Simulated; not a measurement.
# The cost of calculations on Zn36CO36

The system is a supercell of composition Zn36CO36 with a charge of −1 per cell. A run at the HSE06 level (73 atoms, 1×1×1 k mesh) took 5.5 min, on 8 threads of an Arm Neoverse V2, building on an earlier run. Every run below took under ten minutes.

Cell: 73 atoms, edges of 9.840, 9.840 and 10.588 Å, angles of 90°, 90° and 120°, 12.16 Å³ per atom. Single points with forces, run with an electronic-structure code. Settings: spin-polarised; total moment held. Each run used 8 threads of an Arm Neoverse V2.

| Method | Basis | k mesh | Gap (eV) | Largest force (eV/Å) | Net moment (μB) | Wall time | Notes |
| --- | --- | --- | --- | --- | --- | --- | --- |
| PBE | PAW (an earlier set), 420 eV | 1×1×1 | 0.77 | 0.019 | 1.00 | 6.9 s | started from an earlier run |
| r²SCAN | PAW (an earlier set), 500 eV | 2×2×2 shifted | 0.58 | 0.288 | 1.00 | 4.4 min |  |
| HSE06 | PAW (an earlier set), 420 eV | 1×1×1 | 2.15 | 0.752 | 1.00 | 5.5 min | started from an earlier run; also populations, field gradients and analysis of states |

No ratio to PBE is drawn for r²SCAN or HSE06, since the runs differ in settings. The gap is 1.38 eV wider with HSE06 than with PBE. At one k point in this cell, the results of HSE06 may be off.

The HSE06 run was launched with `dft run input.yaml --threads 8 --pin off --max-ram 19783MiB --backend cpu --events-out ev --progress --plain --runs-dir out`.

Times are wall-clock times, each measured once on a host shared with other jobs, which makes it rough. The times of the program are those of a development build of December 2026. With spin, its times can include a search for a lower state. Gaps lie between the cell's highest filled and lowest empty level on the k mesh. The 1×1×1 mesh is coarse, and a denser one would cost more. Results belong to these settings; their convergence is not shown here.
